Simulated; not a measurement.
# How long does r²SCAN take for CH3AlFGa?

CH3AlFGa has 7 atoms, and is taken here as neutral and with spin multiplicity 1. A run at the r²SCAN-D4/def2-SVP level (93 basis functions) finished in 1.8 s, on 2 threads of an Arm Neoverse V1.

Neighbour distances: Ga–Al 3.01 Å, Ga–F 1.82 Å, Al–C 2.01 Å, C–H 1.10 to 1.11 Å. Single points, run with an electronic-structure code. Hardware for each run: 2 threads of an Arm Neoverse V1.

| Method | Basis | Energy (hartree) | Wall time | Notes |
| --- | --- | --- | --- | --- |
| r²SCAN-D4 | def2-SVP (93 functions) | −2306.51391 | 1.8 s | no search from other starts |
| HF | STO-3G (40 functions) | −2276.98411 | 0.68 s |  |

No ratio is drawn from the two times, since the runs differ in settings.

The r²SCAN-D4/def2-SVP run was launched with `dft run input.yaml --threads 2 --pin off --max-ram 4350MiB --events-out events.jsonl --progress --plain --runs-dir runs`.

Times are wall-clock times, each measured once on a host shared with other jobs, which makes it rough. The times of the program are those of a development build of December 2026. Unless noted, its times include a search for a lower state from other starts. The results hold for the settings shown, and need not be converged.
